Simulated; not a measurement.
What PBE and CCSD(T) cost for CH4LiNS

CH4LiNS has 8 atoms, and is taken here as neutral and with spin multiplicity 1. A run at the CCSD(T)/def2-TZVPP level (179 basis functions) took 37 s, on 2 threads of an Arm Neoverse V2. Every run below took under a minute.

Neighbour distances include: C–S 1.85 Å, Li–S 2.13 Å, C–N 1.44 Å, N–H 1.01 Å. Single points, run with an electronic-structure code. Settings: def2-TZVPP (179 functions). Each one ran with 2 threads of an Arm Neoverse V2.

Method     Energy (hartree)  Correlation energy (hartree)  HOMO–LUMO gap (eV)  Wall time  Notes
PBE-D4     −500.74230        –                             –                   1.9 s
r²SCAN-D4  −500.96574        –                             –                   3.6 s
B3LYP-D4   −501.09026        –                             –                   2.5 s
PBE0-D4    −500.78685        –                             3.92                2.7 s
ωB97M-V    −500.97862        –                             –                   8.0 s
CCSD(T)    −500.36841        −0.67053                      –                   37 s       7 frozen orbitals

With matching settings and hardware, r²SCAN-D4 took about 1.9 times as long as PBE-D4, ωB97M-V about 4.2 times and CCSD(T) about 19 times.

The CCSD(T) run was launched with:
    dft run in.yaml --threads 2 --pin off --events-out ev --progress --plain --max-ram 4352MiB

Each time is the wall time of a single run on a host shared with other jobs, which makes it rough. The program was a development build of December 2026, and later builds may differ in speed. Unless noted, its times include a search for a lower state from other starts. Results belong to these settings; their convergence is not shown here.
